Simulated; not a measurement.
Timings for CH6B2Si: PBE, CCSD(T) and more

CH6B2Si has 10 atoms, and is taken here as neutral and with spin multiplicity 1. A run at the CCSD(T)/def2-TZVPP level (219 basis functions) took 93 s, on 2 threads of an Intel Xeon Platinum 8259CL (Cascade Lake). Every run below took under five minutes.

Neighbour distances include: Si–C 1.72 Å, B–Si 1.98 Å, B–B 1.62 Å, Si–H 1.48 Å. Single points, run with an electronic-structure code. Settings: def2-TZVPP (219 functions). Hardware for each run: 2 threads of an Intel Xeon Platinum 8259CL (Cascade Lake).

Method     Energy (hartree)  Correlation energy (hartree)  HOMO–LUMO gap (eV)  Wall time  Notes
PBE-D4     −380.54203        –                             –                   4.2 s
r²SCAN-D4  −380.74553        –                             –                   6.5 s
B3LYP-D4   −380.88559        –                             –                   4.9 s
PBE0-D4    −380.58768        –                             4.03                6.0 s
ωB97M-V    −380.74889        –                             –                   14 s
CCSD(T)    −380.15168        −0.56119                      –                   93 s       8 frozen orbitals

With matching settings and hardware, r²SCAN-D4 took about 1.6 times as long as PBE-D4, ωB97M-V about 3.4 times and CCSD(T) about 22 times.

The CCSD(T) run was launched with:
    dft run in.yaml --threads 2 --pin off --events-out ev --progress --plain --max-ram 4352MiB

Times are wall-clock times, each measured once on a host shared with other jobs, which makes it rough. The program was a development build of December 2026, and later builds may differ in speed. Unless noted, its times include a search for a lower state from other starts. Results belong to these settings; their convergence is not shown here.
